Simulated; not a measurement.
# C2H4BK at 2 levels of theory: results, times and hardware

C2H4BK has 8 atoms, and is taken here as neutral and with spin multiplicity 3, which need not be its ground state. A run at the r²SCAN-D4/def2-SVP level (86 basis functions) finished in 1.7 s, on 2 threads of an Intel Xeon 6975P-C (Granite Rapids). Every run below took under ten seconds.

Neighbour distances include: K–C 3.20 Å, K–B 2.89 Å, C–C 1.31 Å, B–C 1.54 Å. Single points, computed with an electronic-structure code. Settings: unrestricted. Each run used 2 threads of an Intel Xeon 6975P-C (Granite Rapids).

| Method | Basis | Energy (hartree) | Wall time | Notes |
| --- | --- | --- | --- | --- |
| r²SCAN-D4 | def2-SVP (86 functions) | −703.01761 | 1.7 s | no search from other starts |
| HF | STO-3G (32 functions) | −694.47823 | 0.16 s |  |

No ratio is drawn from the two times, since the runs differ in settings. ⟨S²⟩ of the unrestricted determinant reaches 2.30, against 2.00 for a pure spin state.

The r²SCAN-D4/def2-SVP run was launched with `dft run input.yaml --threads 2 --pin off --max-ram 4350MiB --events-out events.jsonl --progress --plain --runs-dir runs`.

Each time is the wall time of a single run on a shared host, where other jobs can slow it. The program was a development build of December 2026, and later builds may differ in speed. Unless noted, its times include a search for a lower state from other starts. Results belong to these settings; their convergence is not shown here.
